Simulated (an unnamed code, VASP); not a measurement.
# How long does r²SCAN take for Zr4O8?

The system is a slab of composition Zr4O8. A relaxation of the atoms at the r²SCAN level (12 atoms, 8×8×1 k mesh) needed 4.0 min in the unnamed code, on 4 threads of an Intel Xeon Platinum 8375C (Ice Lake).

Starting cell: 12 atoms, edges of 3.612, 3.612 and 23.876 Å, angles of 90°. Relaxation of the atoms, run with the unnamed code. Further output: fields on a grid. Settings: plane waves to 500 eV with PAW (an earlier set); an 8×8×1 k mesh; no spin polarisation. r²SCAN took 4.0 min on 4 threads of an Intel Xeon Platinum 8375C (Ice Lake). Result: gap 3.97 eV.

Another structure of this composition: 12 atoms, edges of 3.617, 3.617 and 25.338 Å, angles of 90°, 90° and 120°. Single point with forces and stress, computed with VASP 6.6.1. Settings: plane waves to 520 eV with PAW (O, Zr_sv); a 9×9×1 k mesh; no spin polarisation; PBE. Result: gap 3.54 eV, largest force 0.027 eV/Å.

The r²SCAN run was launched with `dft run input.yaml --threads 4 --pin off --max-ram 10240MiB --backend cpu --events-out ev --progress --plain --runs-dir out`.

Each time is the wall time of a single run on a host shared with other jobs, which makes it rough. The unnamed code was a development build of December 2026, and later builds may differ in speed. Gaps lie between the cell's highest filled and lowest empty level on the k mesh. The results hold for the settings shown, and need not be converged.
